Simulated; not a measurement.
# What r²SCAN and CCSD(T) cost for C4H11ClSi

C4H11ClSi (SMILES CC[Si](C)(C)Cl) has 17 atoms, and is taken here as neutral and with spin multiplicity 1. A run at the CCSD(T)/def2-SVP level (147 basis functions) finished in 47 s, on 2 threads of an Arm Neoverse V2. Every run below took under a minute.

Neighbour distances: Si–Cl 2.11 Å, Si–C 1.88 to 1.89 Å, C–C 1.54 Å, C–H 1.10 Å. Single points, computed with an electronic-structure code. Each run used 2 threads of an Arm Neoverse V2.

| Method | Basis | Energy (hartree) | Correlation energy (hartree) | HOMO–LUMO gap (eV) | Dipole (D) | Wall time | Notes |
| --- | --- | --- | --- | --- | --- | --- | --- |
| PBE0 | def2-SVPD (219 functions) | −908.02878 | – | 8.49 | 2.53 | 13 s | also forces |
| MP2 | def2-TZVPP (362 functions) | −907.51188 | −1.02453 | – | – | 17 s | 14 frozen orbitals |
| CCSD(T) | def2-SVP (147 functions) | −906.96963 | −0.91771 | – | – | 47 s | 14 frozen orbitals |

No ratio to PBE0/def2-SVPD is drawn for MP2/def2-TZVPP or CCSD(T)/def2-SVP, since the runs differ in settings.

Another geometry was used too. Neighbour distances: Si–Cl 2.04 Å, Si–C 1.90 to 1.91 Å, C–C 1.53 Å, C–H 1.09 Å. Single point, run with an electronic-structure code. Settings: def2-SVP (147 functions); no search from other starts. r²SCAN-D4 took 4.2 s on 2 threads of an Arm Neoverse V2. Result: energy −908.32235 hartree.

The CCSD(T)/def2-SVP run was launched with `dft run input.yaml --threads 2 --pin off --max-ram 4350MiB --events-out events.jsonl --progress --plain --runs-dir runs`.

Times are wall-clock times, each measured once on a shared host, where other jobs can slow it. The program was a development build of December 2026, and later builds may differ in speed. Unless noted, its times include a search for a lower state from other starts. The results hold for the settings shown, and need not be converged.
